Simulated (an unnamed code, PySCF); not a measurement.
# What BLYP and PBE0 cost for C6H8Ge

C6H8Ge (SMILES C#CC1=C[CH2][GeH2][CH2]1) has 15 atoms, and is taken here as neutral and with spin multiplicity 1. A TDDFT calculation at the PBE0/def2-SVPD level (222 basis functions) finished in 62 s in PySCF, on 1 thread of an Arm Neoverse N1.

Neighbour distances: Ge–C 1.98 Å, C–C 1.20 to 1.51 Å, Ge–H 1.50 Å, C–H 1.05 to 1.09 Å. TDDFT calculations with polarisability, computed with PySCF 2.14.0 (with in-house routines). Settings: def2-SVPD (222 functions); density fitting. Each run used 1 thread of an Arm Neoverse N1.
- BLYP (1 singlet and 5 triplets; Tamm–Dancoff): 65 s; lowest singlet excitation 5.06 eV, HOMO–LUMO gap 4.19 eV
- PBE0 (6 singlets and 2 triplets): 62 s; lowest singlet excitation 5.51 eV, HOMO–LUMO gap 6.16 eV

No cost ratio is given, since the runs differ in settings.

Neighbour distances: Ge–C 1.98 Å, C–C 1.20 to 1.51 Å, Ge–H 1.50 Å, C–H 1.05 to 1.09 Å. Single point, run with the unnamed code. Settings: def2-SVP (156 functions); no search from other starts; r²SCAN-D4 on 4 threads of an Arm Neoverse V2. Result: energy −2309.78604 hartree.

The r²SCAN-D4/def2-SVP run was launched with `dft run input.yaml --threads 4 --pin off --max-ram 7830MiB --events-out events.jsonl --progress --plain --runs-dir runs`.

Times are wall-clock times, each measured once on a host shared with other jobs, which makes it rough. The results hold for the settings shown, and need not be converged.
